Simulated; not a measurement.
# Timings for Zn2SF2: PBE, CCSD(T) and more

Zn2SF2 has 5 atoms, and is taken here with a charge of +1 and with spin multiplicity 2. A run at the CCSD(T)/def2-SVP level (108 basis functions) needed 13 s, on 4 threads of an Intel Xeon 6975P-C (Granite Rapids), building on an earlier run. Every run below took under a minute.

Neighbour distances: Zn–S 2.15 Å, Zn–F 1.74 Å. Single points, run with an electronic-structure code. Settings: unrestricted; no search from other starts; started from an earlier run. Each run used 4 threads of an Intel Xeon 6975P-C (Granite Rapids).
- PBE-D4 (def2-TZVP, 195 functions): 1.9 s; energy −4155.66106 hartree
- r²SCAN-D4 (def2-TZVP, 195 functions): 4.2 s; energy −4156.40930 hartree
- PBE0-D4 (def2-TZVP, 195 functions): 3.5 s; energy −4155.71358 hartree
- CCSD(T) (def2-SVP, 108 functions; 25 frozen orbitals): 13 s; energy −4152.09945 hartree, correlation energy −1.06581 hartree

No ratio to PBE-D4/def2-TZVP is drawn for r²SCAN-D4/def2-TZVP, PBE0-D4/def2-TZVP or CCSD(T)/def2-SVP, because of different settings or a start from an earlier run.

The CCSD(T)/def2-SVP run was launched with `dft run in.yaml --threads 4 --pin off --events-out ev --progress --plain --max-ram 3916MiB`.

Times are wall-clock times, each measured once on a shared host, where other jobs can slow it. The times of the program are those of a development build of December 2026. Results belong to these settings; their convergence is not shown here.
